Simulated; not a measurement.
# The cost of calculations on C3MgO

C3MgO (SMILES O=[C]1[C]2=[C][Mg-]12) has 5 atoms, and is taken here with a charge of −1 and with spin multiplicity 2. A run at the CCSD(T)/def2-SVPD level (104 basis functions) needed 74 s, on 2 threads of an Intel Xeon at 2.5 GHz (Skylake/Cascade Lake). Every run below took under five minutes.

Neighbour distances: Mg–C 2.23 to 2.29 Å, C–O 1.22 Å, C–C 1.28 to 1.45 Å. Single points, computed with an electronic-structure code. Settings: unrestricted. Hardware for each run: 2 threads of an Intel Xeon at 2.5 GHz (Skylake/Cascade Lake).

| Method | Basis | Energy (hartree) | Correlation energy (hartree) | Wall time | Notes |
| --- | --- | --- | --- | --- | --- |
| PBE0 | def2-TZVPD (186 functions) | −389.27943 | – | 19 s | also forces |
| MP2 | def2-TZVPPD (186 functions) | −388.91698 | −0.87087 | 37 s | 5 frozen orbitals |
| CCSD(T) | def2-SVPD (104 functions) | −388.41131 | −0.65189 | 74 s | 5 frozen orbitals |

No ratio to PBE0/def2-TZVPD is drawn for MP2/def2-TZVPPD or CCSD(T)/def2-SVPD, since the runs differ in settings.

The CCSD(T)/def2-SVPD run was launched with `dft run input.yaml --threads 2 --pin off --max-ram 4350MiB --events-out events.jsonl --progress --plain --runs-dir runs`.

Times are wall-clock times, each measured once on a host shared with other jobs, which makes it rough. The program was a development build of December 2026, and later builds may differ in speed. Unless noted, its times include a search for a lower state from other starts. The results hold for the settings shown, and need not be converged.
